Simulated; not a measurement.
# What r²SCAN and HSE06 cost for Sr8Ti7CdO24

The system is a supercell of composition Sr8Ti7CdO24 with a charge of −2 per cell. A run at the HSE06 level (40 atoms, 1×1×1 shifted k mesh) finished in 87 s, on 7 threads of an Arm Neoverse V2.

Cell: 40 atoms, edges of 7.783 Å, angles of 90°, 11.79 Å³ per atom. Single points with forces, populations and analysis of states, run with an electronic-structure code. Settings: a 1×1×1 shifted k mesh; no spin polarisation; symmetry off. Each one ran with 7 threads of an Arm Neoverse V2.

| Method | Basis | Gap (eV) | Largest force (eV/Å) | Wall time |
| --- | --- | --- | --- | --- |
| r²SCAN | PAW, 500 eV | 2.58 | 0.125 | 15 s |
| HSE06 | PAW, 420 eV | 3.81 | 0.367 | 87 s |

No cost ratio is given, since the runs differ in settings.

The HSE06 run was launched with `dft run in.yaml --threads 7 --pin off --max-ram 13300MiB --runs-dir r --events-out ev --progress --plain`.

Each time is the wall time of a single run on a host shared with other jobs, which makes it rough. The program was a development build of December 2026, and later builds may differ in speed. Gaps lie between the cell's highest filled and lowest empty level on the k mesh. The 1×1×1 mesh is coarse, and a denser one would cost more. Results belong to these settings; their convergence is not shown here.
